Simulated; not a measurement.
# The cost of calculations on AlF2

AlF2 has 3 atoms, and is taken here with a charge of +1 and with spin multiplicity 3, which need not be its ground state. A run at the CCSD(T)/def2-QZVPP level (184 basis functions) took 7.3 min, on 4 threads of an Arm Neoverse V2. Every run below took under ten minutes.

Neighbour distances: Al–F 1.65 Å. Single points, run with an electronic-structure code. Settings: unrestricted.

| Method | Basis | Energy (hartree) | Correlation energy (hartree) | Wall time | Hardware | Notes |
| --- | --- | --- | --- | --- | --- | --- |
| LDA | cc-pVDZ (46 functions) | −439.36931 | – | 3.3 s | 1 thread, Arm Neoverse V1 |  |
| PBE | cc-pVDZ (46 functions) | −441.38476 | – | 7.5 s | 1 thread, Arm Neoverse V1 |  |
| r²SCAN | cc-pVDZ (46 functions) | −441.59594 | – | 22 s | 1 thread, Arm Neoverse V1 |  |
| HF | cc-pVDZ (46 functions) | −440.41972 | – | 1.4 s | 1 thread, Arm Neoverse V1 |  |
| B3LYP | cc-pVDZ (46 functions) | −441.71250 | – | 2.7 s | 1 thread, Arm Neoverse V1 |  |
| PBE0 | cc-pVDZ (46 functions) | −441.38645 | – | 2.8 s | 1 thread, Arm Neoverse V1 |  |
| ωB97M-V | cc-pVDZ (46 functions) | −441.61849 | – | 12 s | 1 thread, Arm Neoverse V1 |  |
| PBE-QIDH | cc-pVDZ (46 functions) | −441.20316 | – | 7.5 s | 1 thread, Arm Neoverse V1 | 7 frozen orbitals |
| RPA@PBE | cc-pVDZ (46 functions) | −441.02358 | −0.68581 | 10 s | 1 thread, Arm Neoverse V1 | 7 frozen orbitals |
| CCSD(T) | def2-TZVPP (104 functions) | −441.04148 | −0.51047 | 28 s | 1 × NVIDIA H100 + 2 threads, AMD EPYC 7R13 (Zen 3) | 7 frozen orbitals |
| CCSD(T) | def2-QZVPP (184 functions) | −441.10730 | −0.55842 | 7.3 min | 4 threads, Arm Neoverse V2 | 7 frozen orbitals |

No ratio to PBE/cc-pVDZ is drawn for the higher levels, because of different hardware or settings or searches for a lower state. A busy host probably lengthened the run of CCSD(T)/def2-TZVPP.

The CCSD(T)/def2-QZVPP run was launched with `dft run in.yaml --threads 4 --pin off --events-out ev --progress --plain --max-ram 9574MiB`.

Times are wall-clock times, each measured once on a host shared with other jobs, which makes it rough. Other jobs may have used the GPU too. The times of the program are those of a development build of December 2026. Unless noted, its times include a search for a lower state from other starts. The results hold for the settings shown, and need not be converged.
